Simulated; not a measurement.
Si17C15: results and run times by method

The system is a supercell of composition Si17C15. A run at the HSE06 level (32 atoms, 1×1×1 shifted k mesh) took 4.9 s, on 8 threads of an Intel Xeon 6975P-C (Granite Rapids), building on an earlier run. Every run below took under ten seconds.

Cell: 32 atoms, edges of 6.188, 6.188 and 10.129 Å, angles of 90°, 90° and 120°, 10.50 Å³ per atom. Single points with forces, run with an electronic-structure code. Settings: a 1×1×1 shifted k mesh; no spin polarisation. Hardware for each run: 8 threads of an Intel Xeon 6975P-C (Granite Rapids).

Method  Basis                         Gap (eV)  Largest force (eV/Å)  Wall time  Notes
PBE     PAW (an earlier set), 550 eV  3.02      0.018                 0.94 s
r²SCAN  PAW (an earlier set), 500 eV  3.40      0.177                 1.4 s
HSE06   PAW (an earlier set), 420 eV  –         0.099                 4.9 s      started from an earlier run; also populations and analysis of states

No ratio to PBE is drawn for r²SCAN or HSE06, since the runs differ in settings. At one k point in this cell, the results of HSE06 may be off.

The HSE06 run was launched with:
    dft run input.yaml --threads 8 --pin off --max-ram 18841MiB --backend cpu --events-out ev --progress --plain --runs-dir out

Times are wall-clock times, each measured once on a host shared with other jobs, which makes it rough. The times of the program are those of a development build of December 2026. Gaps lie between the cell's highest filled and lowest empty level on the k mesh. The 1×1×1 mesh is coarse, and a denser one would cost more. Results belong to these settings; their convergence is not shown here.
